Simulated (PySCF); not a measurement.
# C6H11NO at 2 levels of theory: results, times and hardware

C6H11NO (SMILES CC(C)=CCC(N)=O) has 19 atoms, and is taken here as neutral and with spin multiplicity 1. An NMR calculation at the PBE0/pcSseg-1 level (191 basis functions) needed 60 s in PySCF, on 1 thread of an Arm Neoverse N1. Every run below took under five minutes.

Neighbour distances include: C–O 1.21 Å, C–N 1.35 Å, C–C 1.33 to 1.53 Å, N–H 1.00 to 1.01 Å. NMR calculation with fields on a grid, run with PySCF 2.14.0 (with in-house routines). Settings: pcSseg-1 (191 functions); density fitting. PBE0 took 60 s on 1 thread of an Arm Neoverse N1. Result: mean C shielding 98.3 ppm, mean H shielding 28.74 ppm, HOMO–LUMO gap 6.94 eV.

Neighbour distances include: C–O 1.21 Å, C–N 1.35 Å, C–C 1.33 to 1.53 Å, N–H 1.00 to 1.01 Å. NMR calculation with field gradients, a triplet excitation and fields on a grid, run with PySCF 2.14.0 (with in-house routines). Settings: pcSseg-1 (191 functions); density fitting. LDA took 36 s on 1 thread of an Arm Neoverse V2. Result: mean C shielding 92.7 ppm, mean H shielding 28.25 ppm, HOMO–LUMO gap 4.47 eV.

Times are wall-clock times, each measured once on a host shared with other jobs, which makes it rough. The results hold for the settings shown, and need not be converged.
